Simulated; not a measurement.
C4H6F2SSe: results and run times by method

C4H6F2SSe (SMILES FC(F)SC1CC[Se]1) has 14 atoms, and is taken here as neutral and with spin multiplicity 1. A run at the r²SCAN-D4/def2-SVP level (164 basis functions) finished in 1.1 s, on 4 threads of an AMD EPYC 9R45 (Zen 5). Every run below took under ten seconds.

Neighbour distances include: C–Se 1.98 to 2.01 Å, C–S 1.81 to 1.82 Å, C–F 1.35 Å, C–C 1.52 to 1.53 Å. Single points, computed with an electronic-structure code. Each one ran with 4 threads of an AMD EPYC 9R45 (Zen 5).

Method     Basis                     Energy (hartree)  Wall time  Notes
r²SCAN-D4  def2-SVP (164 functions)  −3154.54194       1.1 s      no search from other starts
HF         STO-3G (63 functions)     −3115.92532       0.22 s

No cost ratio is given, since the runs differ in settings.

The r²SCAN-D4/def2-SVP run was launched with:
    dft run input.yaml --threads 4 --pin off --max-ram 7830MiB --events-out events.jsonl --progress --plain --runs-dir runs

Each time is the wall time of a single run on a shared host, where other jobs can slow it. The program was a development build of December 2026, and later builds may differ in speed. Unless noted, its times include a search for a lower state from other starts. Results belong to these settings; their convergence is not shown here.
